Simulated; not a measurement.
# C3H7BrOSi2 at 3 levels of theory: results, times and hardware

C3H7BrOSi2 (SMILES CC#C[SiH](Br)O[SiH3]) has 14 atoms, and is taken here as neutral and with spin multiplicity 1. A run at the CCSD(T)/def2-SVP level (159 basis functions) took 44 s, on 4 threads of an Arm Neoverse V1. Every run below took under a minute.

Neighbour distances include: Si–Br 2.25 Å, Si–O 1.65 to 1.67 Å, Si–C 1.81 Å, C–C 1.22 to 1.45 Å. Single points, computed with an electronic-structure code. Hardware for each run: 4 threads of an Arm Neoverse V1.
- MP2 (def2-TZVPP, 354 functions; 23 frozen orbitals): 12 s; energy −3344.25790 hartree, correlation energy −1.21853 hartree
- CCSD(T) (def2-SVP, 159 functions; 23 frozen orbitals): 44 s; energy −3343.36066 hartree, correlation energy −1.07770 hartree

No cost ratio is given, since the runs differ in settings.

Another geometry was used too. Neighbour distances include: Si–Br 2.22 Å, Si–O 1.61 to 1.63 Å, Si–C 1.84 Å, C–C 1.21 to 1.44 Å. Single point, computed with an electronic-structure code. Settings: def2-SVP (159 functions); no search from other starts. r²SCAN-D4 took 2.3 s on 4 threads of an Arm Neoverse V1. Result: energy −3346.16153 hartree.

The CCSD(T)/def2-SVP run was launched with `dft run input.yaml --threads 4 --pin off --max-ram 7830MiB --events-out events.jsonl --progress --plain --runs-dir runs`.

Times are wall-clock times, each measured once on a shared host, where other jobs can slow it. The times of the program are those of a development build of December 2026. Unless noted, its times include a search for a lower state from other starts. Results belong to these settings; their convergence is not shown here.
